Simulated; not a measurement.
# How long does r²SCAN take for HfB3N?

The system is a crystal of composition HfB3N. A run at the r²SCAN level (10 atoms, 10×10×6 k mesh) needed 2.2 min, on 1 thread of an Arm Neoverse V2.

Cell: 10 atoms, space group C2/m, edges of 6.020, 6.020 and 6.047 Å, angles of 110.7°, 110.7° and 28.8°, 9.84 Å³ per atom. Single points with forces and stress, run with an electronic-structure code. Settings: a 10×10×6 k mesh; no spin polarisation. Each one ran with 1 thread of an Arm Neoverse V2.

| Method | Basis | Gap (eV) | Pressure (GPa) | Largest force (eV/Å) | Wall time | Notes |
| --- | --- | --- | --- | --- | --- | --- |
| PBE | PAW, 420 eV | none | 0.0 | 0.005 | 5.3 min | also bands on a path, DOS, Bader charges, populations and fields on a grid |
| r²SCAN | PAW, 500 eV | none | −2.3 | 0.088 | 2.2 min |  |

No ratio is drawn from the two times, since the runs differ in settings.

The r²SCAN run was launched with `dft run input.yaml --threads 1 --pin off --max-ram 2560MiB --backend cpu --events-out ev --progress --plain --runs-dir out`.

Each time is the wall time of a single run on a shared host, where other jobs can slow it. The program was a development build of December 2026, and later builds may differ in speed. Results belong to these settings; their convergence is not shown here.
